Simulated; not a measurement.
# C3H8BCl: results and run times by method

C3H8BCl has 13 atoms, and is taken here as neutral and with spin multiplicity 1. A run at the CCSD(T)/def2-TZVPP level (278 basis functions) needed 36 s, on 8 threads of an AMD EPYC 9R45 (Zen 5). Every run below took under a minute.

Neighbour distances: B–Cl 1.68 Å, C–C 1.52 Å, B–C 1.38 Å, C–H 1.08 to 1.09 Å. No bond of normal length joins CH2BCl and C2H6, which come within 2.86 Å. The geometry need not be a minimum. Single points, computed with an electronic-structure code. Hardware for each run: 8 threads of an AMD EPYC 9R45 (Zen 5).

| Method | Basis | Energy (hartree) | Correlation energy (hartree) | HOMO–LUMO gap (eV) | Wall time | Notes |
| --- | --- | --- | --- | --- | --- | --- |
| LDA | def2-TZVPP (278 functions) | −601.30005 | – | – | 0.45 s |  |
| PBE-D4 | def2-TZVPP (278 functions) | −603.82917 | – | – | 0.60 s |  |
| B97M-V | def2-TZVPP (278 functions) | −604.12760 | – | – | 1.7 s |  |
| r²SCAN-D4 | def2-TZVPP (278 functions) | −604.10295 | – | – | 0.85 s |  |
| HF | STO-3G (37 functions) | −595.76465 | – | – | 0.10 s |  |
| B3LYP-D4 | def2-TZVPP (278 functions) | −604.27227 | – | – | 0.80 s |  |
| PBE0-D4 | def2-TZVPP (278 functions) | −603.89267 | – | 5.37 | 0.85 s |  |
| ωB97M-V | def2-TZVPP (278 functions) | −604.11466 | – | – | 1.9 s |  |
| B2PLYP | def2-TZVPP (278 functions) | −603.95342 | – | – | 1.5 s | 9 frozen orbitals |
| MP2 | def2-QZVPP (538 functions) | −603.38152 | −0.87365 | – | 6.0 s | 9 frozen orbitals |
| RPA@PBE | def2-TZVPP (278 functions) | −603.83437 | −1.39406 | – | 1.4 s | 9 frozen orbitals |
| CCSD(T) | def2-TZVPP (278 functions) | −603.40147 | −0.91318 | – | 36 s | 9 frozen orbitals |

At the same numerical settings on the same kind of machine, B2PLYP/def2-TZVPP took about 0.88 times as long as B97M-V/def2-TZVPP, RPA@PBE/def2-TZVPP about 0.85 times and CCSD(T)/def2-TZVPP about 21 times. A ratio under one can come from fewer iterations or a quieter host. No ratio to B97M-V/def2-TZVPP is drawn for B3LYP-D4/def2-TZVPP, PBE0-D4/def2-TZVPP or MP2/def2-QZVPP, because of different settings or a very short run.

The CCSD(T)/def2-TZVPP run was launched with `dft run in.yaml --threads 8 --pin off --events-out ev --progress --plain --max-ram 19148MiB`.

Each time is the wall time of a single run on a host shared with other jobs, which makes it rough. The times of the program are those of a development build of December 2026. Unless noted, its times include a search for a lower state from other starts. The results hold for the settings shown, and need not be converged.
